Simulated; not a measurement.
C4Mg at 11 levels of theory: results, times and hardware

C4Mg has 5 atoms, and is taken here with a charge of +1 and with spin multiplicity 2. A run at the CCSD(T)/def2-TZVPP level (156 basis functions) took 94 s, on 4 threads of an Arm Neoverse V1, building on an earlier run. Every run below took under five minutes.

Neighbour distances: Mg–C 1.94 Å, C–C 1.22 to 1.36 Å. Single points, run with an electronic-structure code. Settings: unrestricted; no search from other starts. Each run used 4 threads of an Arm Neoverse V1.

Method     Basis                       Energy (hartree)  Correlation energy (hartree)  Wall time  Notes
PBE-D4     def2-TZVP (156 functions)   −351.70453        –                             11 s       started from an earlier run
B97M-V     def2-TZVP (156 functions)   −351.98209        –                             41 s       started from an earlier run
r²SCAN-D4  def2-TZVP (156 functions)   −351.90547        –                             4.4 s      started from an earlier run
HF         6-31G (49 functions)        −350.52536        –                             1.5 s
BHLYP-D4   def2-TZVP (156 functions)   −351.92731        –                             6.0 s      started from an earlier run
LC-ωPBE    def2-TZVP (156 functions)   −351.79123        –                             4.4 s      started from an earlier run
PBE0-D4    def2-TZVP (156 functions)   −351.72042        –                             2.5 s      started from an earlier run
B2PLYP     def2-TZVP (156 functions)   −351.82413        –                             3.1 s      5 frozen orbitals; started from an earlier run
MP2        def2-TZVP (156 functions)   −351.31803        −0.64928                      1.5 s      5 frozen orbitals; started from an earlier run
RPA@PBE    def2-TZVP (156 functions)   −351.73095        −1.13584                      18 s       5 frozen orbitals; started from an earlier run
CCSD(T)    def2-TZVPP (156 functions)  −351.41824        −0.74950                      94 s       5 frozen orbitals; started from an earlier run

No ratio to PBE-D4/def2-TZVP is drawn for the higher levels, because of different settings or a start from an earlier run. ⟨S²⟩ of the unrestricted determinant reaches 1.80, against 0.75 for a pure spin state. The T1 diagnostic reaches 0.063, so coupled cluster is less dependable here than usual.

The CCSD(T)/def2-TZVPP run was launched with:
    dft run in.yaml --threads 4 --pin off --events-out ev --progress --plain --max-ram 3916MiB

Each time is the wall time of a single run on a shared host, where other jobs can slow it. The program was a development build of December 2026, and later builds may differ in speed. The results hold for the settings shown, and need not be converged.
